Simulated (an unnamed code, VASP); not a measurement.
# LiScSe2: PBEsol and r²SCAN

The system is a crystal of composition LiScSe2. A relaxation of cell and atoms at the r²SCAN+rVV10 level (8 atoms, 6×4×4 k mesh) took 2.0 min in the unnamed code, on 4 threads of an Intel Xeon at 2.5 GHz (Skylake/Cascade Lake).

Starting cell: 8 atoms, space group Pmmn, edges of 3.806, 5.379 and 7.810 Å, angles of 90°, 19.98 Å³ per atom. Relaxation of cell and atoms, run with the unnamed code. Settings: plane waves to 500 eV with PAW; a 6×4×4 k mesh; no spin polarisation. r²SCAN+rVV10 took 2.0 min on 4 threads of an Intel Xeon at 2.5 GHz (Skylake/Cascade Lake). Result: relaxed volume 20.45 Å³/atom, gap 1.42 eV.

The cell is the same as at the start above. Single point with forces and stress, run with VASP 6.6.1. Settings: plane waves to 750 eV with PAW (Li_sv, Sc_sv, Se); a 6×4×4 k mesh; no spin polarisation; PBEsol. Result: gap 0.93 eV, pressure 0.2 GPa, largest force 0.029 eV/Å.

A busy host probably lengthened the run of PBEsol.

The r²SCAN+rVV10 run was launched with `dft run input.yaml --threads 4 --pin off --max-ram 4608MiB --backend cpu --events-out ev --progress --plain --runs-dir out`.

Times are wall-clock times, each measured once on a host shared with other jobs, which makes it rough. The times of the unnamed code are those of a development build of December 2026. Gaps are read on the k mesh, which can miss the band edges. The results hold for the settings shown, and need not be converged.
